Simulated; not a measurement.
How long does r²SCAN take for CdZn2Se3?

The system is a crystal of composition CdZn2Se3. A run at the r²SCAN level (12 atoms, 6×6×2 k mesh) took 1.7 min, on 4 threads of an Intel Xeon Platinum 8375C (Ice Lake).

Cell: 12 atoms, space group P6_3mc, edges of 4.148, 4.148 and 20.570 Å, angles of 90°, 90° and 120°, 25.55 Å³ per atom. Single points with forces and stress, run with an electronic-structure code. Settings: no spin polarisation. Hardware for each run: 4 threads of an Intel Xeon Platinum 8375C (Ice Lake).

Method  Basis        k mesh  Gap (eV)  Pressure (GPa)  Largest force (eV/Å)  Wall time  Notes
PBE     PAW, 420 eV  6×6×1   0.73      0.0             0.003                 4.9 s
PBEsol  PAW, 420 eV  6×6×2   0.62      −2.9            0.051                 68 s       also bands on a path, DOS, populations and fields on a grid
r²SCAN  PAW, 500 eV  6×6×2   1.26      −1.9            0.032                 1.7 min    also bands on a path, DOS, populations and fields on a grid

No ratio to PBE is drawn for r²SCAN, since the runs differ in settings.

The r²SCAN run was launched with:
    dft run input.yaml --threads 4 --pin off --max-ram 8192MiB --backend cpu --events-out ev --progress --plain --runs-dir out

Times are wall-clock times, each measured once on a shared host, where other jobs can slow it. The times of the program are those of a development build of December 2026. Gaps are read on the k mesh, which can miss the band edges. Results belong to these settings; their convergence is not shown here.
